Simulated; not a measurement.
# Ga27As27H: results and run times by method

The system is a supercell of composition Ga27As27H. A run at the HSE06 level (55 atoms, 1×1×1 shifted k mesh) finished in 1.9 min, on one NVIDIA H100 GPU and 2 threads of an AMD EPYC 7R13 (Zen 3), building on an earlier run. Every run below took under five minutes.

Cell: 55 atoms, edges of 12.017 Å, angles of 60°, 22.31 Å³ per atom. Single points with forces, run with an electronic-structure code. Settings: spin-polarised; total moment held. Each run used one NVIDIA H100 GPU and 2 threads of an AMD EPYC 7R13 (Zen 3).
- PBE (plane waves to 420 eV with PAW (an earlier set); 2×2×2 shifted mesh; started from an earlier run; also populations, field gradients and analysis of states): 41 s; gap 0.06 eV, largest force 0.033 eV/Å, net moment 1.00 μB
- r²SCAN (plane waves to 500 eV with PAW (an earlier set); 2×2×2 shifted mesh): 9.1 s; gap 0.16 eV, largest force 0.163 eV/Å, net moment 1.00 μB
- HSE06 (plane waves to 420 eV with PAW (an earlier set); 1×1×1 shifted mesh; started from an earlier run; also populations, field gradients and analysis of states): 1.9 min; largest force 0.190 eV/Å

No ratio to PBE is drawn for r²SCAN or HSE06, since the runs differ in settings. At one k point in this cell, the results of HSE06 may be off.

Times are wall-clock times, each measured once on a shared host, where other jobs can slow it. Other jobs may have used the GPU too. The times of the program are those of a development build of December 2026. With spin, its times can include a search for a lower state. Gaps lie between the cell's highest filled and lowest empty level on the k mesh. Results belong to these settings; their convergence is not shown here.
